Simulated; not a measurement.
# CH3NaS at 6 levels of theory: results, times and hardware

CH3NaS has 6 atoms, and is taken here as neutral and with spin multiplicity 1. A run at the CCSD(T)/def2-TZVPP level (147 basis functions) finished in 24 s, on 2 threads of an Arm Neoverse V1. Every run below took under a minute.

Neighbour distances include: Na–S 2.86 Å, C–S 1.83 Å, Na–C 2.27 Å, S–H 1.35 Å. Single points, computed with an electronic-structure code. Settings: def2-TZVPP (147 functions). Each run used 2 threads of an Arm Neoverse V1.
- PBE-D4: 2.1 s; energy −600.04823 hartree
- r²SCAN-D4: 3.9 s; energy −600.30538 hartree
- B3LYP-D4: 2.5 s; energy −600.42927 hartree
- PBE0-D4: 2.4 s; energy −600.09923 hartree, HOMO–LUMO gap 2.97 eV
- ωB97M-V: 9.0 s; energy −600.32472 hartree
- CCSD(T) (7 frozen orbitals): 24 s; energy −599.57361 hartree, correlation energy −0.59216 hartree

On like hardware and at like settings, r²SCAN-D4 took about 1.9 times as long as PBE-D4, ωB97M-V about 4.4 times and CCSD(T) about 11 times.

The CCSD(T) run was launched with `dft run in.yaml --threads 2 --pin off --events-out ev --progress --plain --max-ram 4352MiB`.

Times are wall-clock times, each measured once on a host shared with other jobs, which makes it rough. The program was a development build of December 2026, and later builds may differ in speed. Unless noted, its times include a search for a lower state from other starts. The results hold for the settings shown, and need not be converged.
